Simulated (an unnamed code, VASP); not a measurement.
# SrICl at 2 levels of theory: results, times and hardware

The system is a crystal of composition SrICl. A relaxation of cell and atoms at the r²SCAN+rVV10 level (6 atoms, 6×4×4 k mesh) needed 3.7 h in VASP, with 1 MPI rank on an Intel Xeon (Emerald Rapids).

Starting cell: 6 atoms, space group Pmmn, edges of 4.662, 5.450 and 9.624 Å, angles of 90°, 40.76 Å³ per atom. Relaxation of cell and atoms, computed with VASP 6.6.1. Settings: plane waves to 550 eV with PAW (Cl, I, Sr_sv); a 6×4×4 k mesh; no spin polarisation. r²SCAN+rVV10 took 3.7 h with 1 MPI rank on an Intel Xeon (Emerald Rapids). Result: relaxed volume 40.37 Å³/atom, gap 3.87 eV.

The time of r²SCAN+rVV10 includes a first relaxation with PBE, which took 59 min.

Starting cell: 6 atoms, edges of 4.719, 5.455 and 9.631 Å, angles of 89.4°, 89.4° and 89.6°, 41.31 Å³ per atom. Relaxation of cell and atoms, computed with the unnamed code. Settings: plane waves to 420 eV with PAW; a 4×4×2 k mesh; no spin polarisation; PBEsol. Result: relaxed volume 40.68 Å³/atom, gap 3.51 eV.

Each step of the r²SCAN+rVV10 run was launched with `mpirun -np 1 vasp_std > vasp.out`.

Times are wall-clock times, each measured once on a shared host, where other jobs can slow it. The unnamed code was a development build of December 2026. Gaps are read on the k mesh, which can miss the band edges. The results hold for the settings shown, and need not be converged.
